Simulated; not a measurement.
Timings for Mg7CdO8: PBEsol and HSE06

The system is a periodic cell of composition Mg7CdO8. A run at the HSE06+SOC level (64 atoms, 1×1×1 k mesh) took 4.7 min, on one NVIDIA H100 GPU and 2 threads of an AMD EPYC 7R13 (Zen 3).

Cell: 64 atoms, space group P1, edges of 8.588 Å, angles of 90°, 9.90 Å³ per atom. Single point with forces, populations and analysis of states, run with an electronic-structure code. Settings: plane waves to 420 eV with fully relativistic PAW; a 1×1×1 k mesh; noncollinear spin. HSE06+SOC took 4.7 min on one NVIDIA H100 GPU and 2 threads of an AMD EPYC 7R13 (Zen 3). Result: gap 4.40 eV, largest force 0.130 eV/Å.

Starting cell: 64 atoms, space group P1, edges of 8.543 Å, angles of 90°, 9.74 Å³ per atom. Relaxation of the atoms and part of the cell, run with an electronic-structure code. Further output: populations and fields on a grid. Settings: plane waves to 420 eV with PAW; a 1×1×1 shifted k mesh; no spin polarisation; symmetry off. PBEsol took 59 s on one NVIDIA H100 GPU and 2 threads of an AMD EPYC 7R13 (Zen 3). Result: relaxed volume 9.90 Å³/atom, gap 3.72 eV.

The HSE06+SOC run was launched with:
    dft run in.yaml --threads 2 --pin off --max-ram 30400MiB --runs-dir r --events-out ev --progress --plain --backend cuda --devices 0, --max-vram 18GiB

Each time is the wall time of a single run on a host shared with other jobs, which makes it rough. Other jobs may have used the GPU too. The times of the program are those of a development build of December 2026. With spin, its times can include a search for a lower state. Gaps are read on the k mesh, which can miss the band edges. The 1×1×1 mesh is coarse, and a denser one would cost more. The results hold for the settings shown, and need not be converged.
